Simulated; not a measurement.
# How long does CCSD(T) take for CH8AlBSi?

CH8AlBSi (SMILES [BH2][AlH][CH2][SiH3]) has 12 atoms, and is taken here as neutral and with spin multiplicity 1. A run at the CCSD(T)/def2-TZVPP level (258 basis functions) took 9.5 min, on 2 threads of an Arm Neoverse V2.

Neighbour distances include: Si–C 1.87 Å, Al–C 1.96 Å, Al–B 2.12 Å, Si–H 1.49 Å. Single points, run with an electronic-structure code. Each one ran with 2 threads of an Arm Neoverse V2.

| Method | Basis | Energy (hartree) | Correlation energy (hartree) | HOMO–LUMO gap (eV) | Dipole (D) | Wall time | Notes |
| --- | --- | --- | --- | --- | --- | --- | --- |
| LDA | def2-TZVPP (258 functions) | −596.72490 | – | 2.66 | – | 2.0 s |  |
| revPBE-D4 | def2-TZVPP (258 functions) | −599.55892 | – | 2.95 | – | 3.2 s |  |
| B97M-V | def2-TZVPP (258 functions) | −599.55622 | – | 3.34 | – | 15 s |  |
| r²SCAN-D4 | def2-TZVPP (258 functions) | −599.57088 | – | 3.46 | 1.07 | 7.5 s | also forces |
| CAM-B3LYP-D4 | def2-TZVPP (258 functions) | −599.64547 | – | 7.50 | – | 5.5 s |  |
| HSE06-D4 | def2-TZVPP (258 functions) | −599.32909 | – | 4.25 | – | 4.8 s |  |
| PBE0-D4 | def2-TZVPP (258 functions) | −599.34760 | – | 5.03 | – | 4.3 s |  |
| PBE-QIDH | def2-TZVPP (258 functions) | −599.15818 | – | – | – | 8.0 s | 12 frozen orbitals |
| MP2 | def2-QZVPP (494 functions) | −598.59244 | −0.51538 | – | – | 33 s | 12 frozen orbitals |
| RPA@PBE | def2-TZVPP (258 functions) | −598.94353 | −0.93549 | – | – | 7.5 s | 12 frozen orbitals |
| CCSD(T) | def2-TZVPP (258 functions) | −598.62451 | −0.56683 | – | – | 9.5 min | 12 frozen orbitals |

On like hardware and at like settings, PBE-QIDH/def2-TZVPP took about 4.1 times as long as LDA/def2-TZVPP, RPA@PBE/def2-TZVPP about 3.8 times and CCSD(T)/def2-TZVPP about 290 times. No ratio to LDA/def2-TZVPP is drawn for r²SCAN-D4/def2-TZVPP or MP2/def2-QZVPP, since the runs differ in settings.

The CCSD(T)/def2-TZVPP run was launched with `dft run in.yaml --threads 2 --pin off --events-out ev --progress --plain --max-ram 4352MiB`.

Each time is the wall time of a single run on a host shared with other jobs, which makes it rough. The program was a development build of December 2026, and later builds may differ in speed. Unless noted, its times include a search for a lower state from other starts. Results belong to these settings; their convergence is not shown here.
